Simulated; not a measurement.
The cost of calculations on K2GeAsH3

K2GeAsH3 has 7 atoms, and is taken here as neutral and with spin multiplicity 1. A run at the CCSD(T)/def2-SVP level (127 basis functions) finished in 61 s, on 2 threads of an Intel Xeon at 2.5 GHz (Skylake/Cascade Lake). Every run below took under five minutes.

Neighbour distances include: Ge–As 2.60 Å, K–As 3.39 to 3.75 Å, K–Ge 3.18 to 3.26 Å, K–K 4.41 Å. Single points, run with an electronic-structure code. Hardware for each run: 2 threads of an Intel Xeon at 2.5 GHz (Skylake/Cascade Lake).

Method   Basis                       Energy (hartree)  Correlation energy (hartree)  Wall time  Notes
MP2      def2-TZVPP (204 functions)  −5510.49745       −0.87886                      26 s       28 frozen orbitals
CCSD(T)  def2-SVP (127 functions)    −5509.55613       −0.63374                      61 s       28 frozen orbitals

No ratio is drawn from the two times, since the runs differ in settings.

The CCSD(T)/def2-SVP run was launched with:
    dft run input.yaml --threads 2 --pin off --max-ram 4350MiB --events-out events.jsonl --progress --plain --runs-dir runs

Times are wall-clock times, each measured once on a shared host, where other jobs can slow it. The times of the program are those of a development build of December 2026. Unless noted, its times include a search for a lower state from other starts. Results belong to these settings; their convergence is not shown here.
